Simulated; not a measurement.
# The cost of calculations on Mg3Pd5

The system is a crystal of composition Mg3Pd5. A run at the r²SCAN level (16 atoms, 6×3×8 k mesh) finished in 7.9 min, on 1 thread of an Arm Neoverse N1. Every run below took under ten minutes.

Cell: 16 atoms, space group Pbam, edges of 5.469, 10.665 and 4.214 Å, angles of 90°, 15.36 Å³ per atom. Single points with forces and stress, computed with an electronic-structure code. Settings: no spin polarisation.
- PBE (plane waves to 420 eV with PAW; 4×2×4 mesh): 11 s on 4 threads of an Arm Neoverse V1; no gap, pressure 3.6 GPa, largest force 0.045 eV/Å
- PBEsol (plane waves to 420 eV with PAW; 8×4×8 mesh; also populations and fields on a grid): 57 s on 4 threads of an AMD EPYC 7R43 (Zen 3); no gap, pressure −1.8 GPa, largest force 0.093 eV/Å
- r²SCAN (plane waves to 500 eV with PAW; 6×3×8 mesh; also populations, fields on a grid and field gradients): 7.9 min on 1 thread of an Arm Neoverse N1; no gap, pressure 0.0 GPa, largest force 0.029 eV/Å

No ratio to PBE is drawn for r²SCAN, since the runs differ in hardware and settings.

The r²SCAN run was launched with `dft run input.yaml --threads 1 --pin off --max-ram 3072MiB --backend cpu --events-out ev --progress --plain --runs-dir out`.

Each time is the wall time of a single run on a host shared with other jobs, which makes it rough. The program was a development build of December 2026, and later builds may differ in speed. Results belong to these settings; their convergence is not shown here.
